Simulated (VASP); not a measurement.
# What LDA and r²SCAN cost for RaAlGeH

The system is a crystal of composition RaAlGeH. A run at the r²SCAN level (4 atoms, 10×10×6 k mesh) finished in 6.2 min in VASP, with 1 MPI rank on an Intel Xeon. Every run below took under ten minutes.

Cell: 4 atoms, space group P3m1, edges of 4.422, 4.422 and 5.460 Å, angles of 90°, 90° and 120°, 23.11 Å³ per atom. Single points with forces and stress, run with VASP 6.6.1. Settings: a 10×10×6 k mesh; no spin polarisation. Hardware for each run: 1 MPI rank on an Intel Xeon.
- LDA (plane waves to 500 eV with PAW (Al, Ge_d, H, Ra_sv); also fields on a grid): 1.8 min; gap 0.75 eV, pressure −3.2 GPa, largest force 0.057 eV/Å
- PBEsol (plane waves to 500 eV with PAW (Al, Ge_d, H, Ra_sv); also fields on a grid): 1.8 min; gap 0.75 eV, pressure −2.0 GPa, largest force 0.075 eV/Å
- r²SCAN (plane waves to 550 eV with PAW (Al, Ge_d, H, Ra_sv)): 6.2 min; gap 1.03 eV, pressure −0.6 GPa, largest force 0.121 eV/Å

No ratio to LDA is drawn for r²SCAN, since the runs differ in settings. The time of r²SCAN includes a first step with PBE, which took 86 s.

Each step of the r²SCAN run was launched with `mpirun -np 1 vasp_std > vasp.out`.

Each time is the wall time of a single run on a host shared with other jobs, which makes it rough. Gaps are read on the k mesh, which can miss the band edges. Results belong to these settings; their convergence is not shown here.
